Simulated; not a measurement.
# C2H2ClFNa at 2 levels of theory: results, times and hardware

C2H2ClFNa (SMILES [F][Na]12<-[Cl][C]1[CH2]2) has 7 atoms, and is taken here as neutral and with spin multiplicity 2. A run at the r²SCAN-D4/def2-SVP level (85 basis functions) took 7.5 s, on 1 thread of an Arm Neoverse V2. Every run below took under ten seconds.

Neighbour distances include: Na–Cl 2.51 Å, C–Cl 1.66 Å, Na–F 1.78 Å, Na–C 2.73 to 2.78 Å. Single points, run with an electronic-structure code. Settings: unrestricted. Each one ran with 1 thread of an Arm Neoverse V2.

| Method | Basis | Energy (hartree) | Wall time | Notes |
| --- | --- | --- | --- | --- |
| r²SCAN-D4 | def2-SVP (85 functions) | −799.19415 | 7.5 s | no search from other starts |
| HF | STO-3G (35 functions) | −788.27695 | 1.4 s |  |

No cost ratio is given, since the runs differ in settings. ⟨S²⟩ of the unrestricted determinant reaches 1.08, against 0.75 for a pure spin state.

The r²SCAN-D4/def2-SVP run was launched with `dft run input.yaml --threads 1 --pin off --max-ram 2610MiB --events-out events.jsonl --progress --plain --runs-dir runs`.

Each time is the wall time of a single run on a host shared with other jobs, which makes it rough. The program was a development build of December 2026, and later builds may differ in speed. Unless noted, its times include a search for a lower state from other starts. Results belong to these settings; their convergence is not shown here.
